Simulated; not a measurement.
YGe at 2 levels of theory: results, times and hardware

The system is a crystal of composition YGe. A relaxation of cell and atoms at the r²SCAN level (4 atoms, 12×12×12 k mesh) took 37 s, on 4 threads of an AMD EPYC 9R45 (Zen 5).

Starting cell: 4 atoms, space group Cmcm, edges of 5.774, 5.774 and 3.955 Å, angles of 90°, 90° and 136.5°, 22.70 Å³ per atom. Relaxations of cell and atoms, run with an electronic-structure code. Settings: a 12×12×12 k mesh; no spin polarisation.

Method  Basis        Relaxed volume (Å³/atom)  Gap (eV)  Wall time  Hardware                          Notes
PBE     PAW, 420 eV  22.92                     none      3.9 min    1 thread, Arm Neoverse V1         also fields on a grid
r²SCAN  PAW, 500 eV  22.73                     none      37 s       4 threads, AMD EPYC 9R45 (Zen 5)

No ratio is drawn from the two times, since the runs differ in hardware and settings.

The r²SCAN run was launched with:
    dft run input.yaml --threads 4 --pin off --max-ram 8192MiB --backend cpu --events-out ev --progress --plain --runs-dir out

Each time is the wall time of a single run on a shared host, where other jobs can slow it. The times of the program are those of a development build of December 2026. Results belong to these settings; their convergence is not shown here.
